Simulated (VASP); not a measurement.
What PBE and r²SCAN cost for NaH20O10Br

The system is a disordered cell of composition NaH20O10Br. A run at the r²SCAN-D3(BJ) level (32 atoms, 1×1×1 k mesh) needed 2.8 min in VASP, with 1 MPI rank on an Intel Xeon Platinum 8559C (Emerald Rapids). Every run below took under five minutes.

Cell: 32 atoms, edges of 7.647 Å, angles of 90°, 13.97 Å³ per atom. Single point with forces, stress and fields on a grid, computed with VASP 6.6.1. Settings: plane waves to 520 eV with PAW (Br, H, Na_pv, O); a 1×1×1 k mesh; no spin polarisation. PBE-D3(BJ) took 2.3 min with 1 MPI rank on an Intel Xeon (Emerald Rapids). Result: gap 3.45 eV, pressure 0.0 GPa, largest force 4.110 eV/Å.

The forces show that the atoms are well away from equilibrium.

Another structure of this composition: 32 atoms, edges of 7.233 Å, angles of 90°, 11.82 Å³ per atom. Single point with forces, stress and fields on a grid, run with VASP 6.6.1. Settings: plane waves to 520 eV with PAW (Br, H, Na_pv, O); a 1×1×1 k mesh; no spin polarisation. r²SCAN-D3(BJ) took 2.8 min with 1 MPI rank on an Intel Xeon Platinum 8559C (Emerald Rapids). Result: gap 4.57 eV, pressure −0.2 GPa, largest force 2.559 eV/Å.

The forces show that the atoms are well away from equilibrium. The time of r²SCAN-D3(BJ) includes a first step with PBE, which took 43 s.

Each step of the r²SCAN-D3(BJ) run was launched with:
    mpirun -np 1 vasp_gam > vasp.out

Each time is the wall time of a single run on a shared host, where other jobs can slow it. Gaps lie between the cell's highest filled and lowest empty level on the k mesh. The 1×1×1 mesh is coarse, and a denser one would cost more. The results hold for the settings shown, and need not be converged.
